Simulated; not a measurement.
# The cost of calculations on Ga15P15O

The system is a supercell of composition Ga15P15O with a charge of −2 per cell. A run at the HSE06 level (31 atoms, 1×1×1 shifted k mesh) took 50 s, on 8 threads of an Arm Neoverse V2, building on an earlier run. Every run below took under a minute.

Cell: 31 atoms, edges of 9.442 Å, angles of 109.5°, 20.91 Å³ per atom. Single points with forces, computed with an electronic-structure code. Settings: a 1×1×1 shifted k mesh; no spin polarisation. Each one ran with 8 threads of an Arm Neoverse V2.
- PBE (plane waves to 550 eV with PAW (an earlier set)): 8.1 s; gap 1.06 eV, largest force 0.023 eV/Å
- r²SCAN (plane waves to 500 eV with PAW (an earlier set)): 8.5 s; gap 1.32 eV, largest force 0.294 eV/Å
- HSE06 (plane waves to 420 eV with PAW (an earlier set); started from an earlier run; also populations and analysis of states): 50 s; gap 1.87 eV, largest force 0.235 eV/Å

No ratio to PBE is drawn for r²SCAN or HSE06, since the runs differ in settings. At one k point in this cell, the results of HSE06 may be off.

The HSE06 run was launched with `dft run input.yaml --threads 8 --pin off --max-ram 19783MiB --backend cpu --events-out ev --progress --plain --runs-dir out`.

Each time is the wall time of a single run on a host shared with other jobs, which makes it rough. The times of the program are those of a development build of December 2026. Gaps lie between the cell's highest filled and lowest empty level on the k mesh. The 1×1×1 mesh is coarse, and a denser one would cost more. Results belong to these settings; their convergence is not shown here.
